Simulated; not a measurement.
Hf7TiO15 at 3 levels of theory: results, times and hardware

The system is a supercell of composition Hf7TiO15. A run at the HSE06 level (23 atoms, 1×1×1 shifted k mesh) took 12 s, on 8 threads of an AMD EPYC 9R45 (Zen 5).

Cell: 23 atoms, edges of 7.471, 6.784 and 7.336 Å, angles of 63.8°, 65.7° and 61.7°, 12.35 Å³ per atom. Single points with forces, computed with an electronic-structure code. Settings: no spin polarisation. Each run used 8 threads of an AMD EPYC 9R45 (Zen 5).

Method  Basis                         k mesh         Gap (eV)  Largest force (eV/Å)  Wall time
PBE     PAW (an earlier set), 420 eV  2×2×2 shifted  1.02      0.301                 2.1 s
r²SCAN  PAW (an earlier set), 500 eV  1×1×1 shifted  1.29      0.212                 1.9 s
HSE06   PAW (an earlier set), 420 eV  1×1×1 shifted  2.27      0.367                 12 s

No ratio to PBE is drawn for r²SCAN or HSE06, since the runs differ in settings. At one k point in this cell, the results of HSE06 may be off.

The HSE06 run was launched with:
    dft run input.yaml --threads 8 --pin off --max-ram 18841MiB --backend cpu --events-out ev --progress --plain --runs-dir out

Times are wall-clock times, each measured once on a shared host, where other jobs can slow it. The program was a development build of December 2026, and later builds may differ in speed. Gaps lie between the cell's highest filled and lowest empty level on the k mesh. The 1×1×1 mesh is coarse, and a denser one would cost more. The results hold for the settings shown, and need not be converged.
